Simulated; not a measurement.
# What PBE and r²SCAN cost for CoSn32O64

The system is a supercell of composition CoSn32O64 with a charge of +2 per cell. A run at the r²SCAN level (97 atoms, 1×1×1 k mesh) took 20 s, on one NVIDIA H100 GPU and 4 threads of an AMD EPYC 7R13 (Zen 3). Every run below took under five minutes.

Cell: 97 atoms, edges of 11.626, 11.626 and 13.654 Å, angles of 54°, 54° and 71.9°, 12.45 Å³ per atom. Single points with forces, run with an electronic-structure code. Settings: a 1×1×1 k mesh; spin-polarised; total moment held. Each one ran with one NVIDIA H100 GPU and 4 threads of an AMD EPYC 7R13 (Zen 3).

| Method | Basis | Gap (eV) | Largest force (eV/Å) | Net moment (μB) | Wall time | Notes |
| --- | --- | --- | --- | --- | --- | --- |
| PBE | PAW (an earlier set), 420 eV | 0.03 | 0.993 | 1.00 | 80 s | started from an earlier run |
| r²SCAN | PAW (an earlier set), 500 eV | 0.07 | – | 1.00 | 20 s |  |

No ratio is drawn from the two times, since the runs differ in settings. The forces show that the atoms are well away from equilibrium.

Times are wall-clock times, each measured once on a shared host, where other jobs can slow it. Other jobs may have used the GPU too. The program was a development build of December 2026, and later builds may differ in speed. With spin, its times can include a search for a lower state. Gaps lie between the cell's highest filled and lowest empty level on the k mesh. Some runs may not have reached the lowest state. The results hold for the settings shown, and need not be converged.
